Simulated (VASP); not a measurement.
Sn3Si4C4S6: results and run times by method

The system is an interface cell of composition Sn3Si4C4S6. A run at the r²SCAN+rVV10 level (17 atoms, 6×6×1 k mesh) took 2.0 h in VASP, with 1 MPI rank on an AMD EPYC (Zen 5).

Cell: 17 atoms, edges of 6.199, 6.199 and 20.960 Å, angles of 90°, 90° and 120°. Single point with forces and stress, computed with VASP 6.6.1. Settings: plane waves to 520 eV with PAW (C, S, Si, Sn_d); a 6×6×1 k mesh; no spin polarisation. LDA took 33 min with 1 MPI rank on an AMD EPYC (Zen 5). Result: gap 0.39 eV, largest force 0.006 eV/Å.

Another structure of this composition: 17 atoms, edges of 6.244, 6.244 and 21.160 Å, angles of 90°, 90° and 120°. Single point with forces, stress and fields on a grid, computed with VASP 6.6.1. Settings: plane waves to 580 eV with PAW (C, S, Si, Sn_d); a 6×6×1 k mesh; no spin polarisation. r²SCAN+rVV10 took 2.0 h with 1 MPI rank on an AMD EPYC (Zen 5). Result: gap 0.42 eV, largest force 0.007 eV/Å.

The time of r²SCAN+rVV10 includes a first step with PBE, which took 37 min.

Each step of the r²SCAN+rVV10 run was launched with:
    mpirun -np 1 vasp_std > vasp.out

Each time is the wall time of a single run on a host shared with other jobs, which makes it rough. Gaps lie between the cell's highest filled and lowest empty level on the k mesh. The results hold for the settings shown, and need not be converged.
